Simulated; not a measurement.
# How long does CCSD(T) take for C5H6OSe?

C5H6OSe (SMILES Cc1c[se]cc1O) has 13 atoms, and is taken here as neutral and with spin multiplicity 1. A run at the CCSD(T)/def2-SVP level (146 basis functions) finished in 97 s, on 2 threads of an Arm Neoverse V1. Every run below took under five minutes.

Neighbour distances include: C–Se 1.87 Å, C–O 1.36 Å, C–C 1.38 to 1.50 Å, O–H 0.97 Å. Single points, computed with an electronic-structure code. Hardware for each run: 2 threads of an Arm Neoverse V1.
- MP2 (def2-TZVPP, 318 functions; 15 frozen orbitals): 23 s; energy −2668.93116 hartree, correlation energy −1.32584 hartree
- CCSD(T) (def2-SVP, 146 functions; 15 frozen orbitals): 97 s; energy −2668.17216 hartree, correlation energy −1.17032 hartree

No ratio is drawn from the two times, since the runs differ in settings.

Another geometry was used too. Neighbour distances include: C–Se 1.85 Å, C–O 1.36 Å, C–C 1.36 to 1.50 Å, O–H 0.96 Å. Single point, computed with an electronic-structure code. Settings: def2-SVP (146 functions); no search from other starts. r²SCAN-D4 took 4.5 s on 2 threads of an Arm Neoverse V1. Result: energy −2670.25276 hartree, HOMO–LUMO gap 4.22 eV.

The CCSD(T)/def2-SVP run was launched with `dft run input.yaml --threads 2 --pin off --max-ram 5220MiB --events-out events.jsonl --progress --plain --runs-dir runs`.

Times are wall-clock times, each measured once on a shared host, where other jobs can slow it. The times of the program are those of a development build of December 2026. Unless noted, its times include a search for a lower state from other starts. Results belong to these settings; their convergence is not shown here.
